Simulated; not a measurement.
# CH3BeClSi: results and run times by method

CH3BeClSi (SMILES [BeH][CH]=[SiH]Cl) has 7 atoms, and is taken here as neutral and with spin multiplicity 1. A run at the r²SCAN-D4/def2-SVP level (74 basis functions) took 4.8 s, on 1 thread of an AMD EPYC (Zen 3). Every run below took under ten seconds.

Neighbour distances include: Si–Cl 2.04 Å, Si–C 1.76 Å, Be–C 1.68 Å, Si–H 1.45 Å. Single points, computed with an electronic-structure code. Hardware for each run: 1 thread of an AMD EPYC (Zen 3).
- r²SCAN-D4 (def2-SVP, 74 functions; no search from other starts): 4.8 s; energy −803.96401 hartree
- HF (STO-3G, 31 functions): 0.83 s; energy −793.72738 hartree

No ratio is drawn from the two times, since the runs differ in settings.

The r²SCAN-D4/def2-SVP run was launched with `dft run input.yaml --threads 1 --pin off --max-ram 2610MiB --events-out events.jsonl --progress --plain --runs-dir runs`.

Each time is the wall time of a single run on a host shared with other jobs, which makes it rough. The times of the program are those of a development build of December 2026. Unless noted, its times include a search for a lower state from other starts. The results hold for the settings shown, and need not be converged.
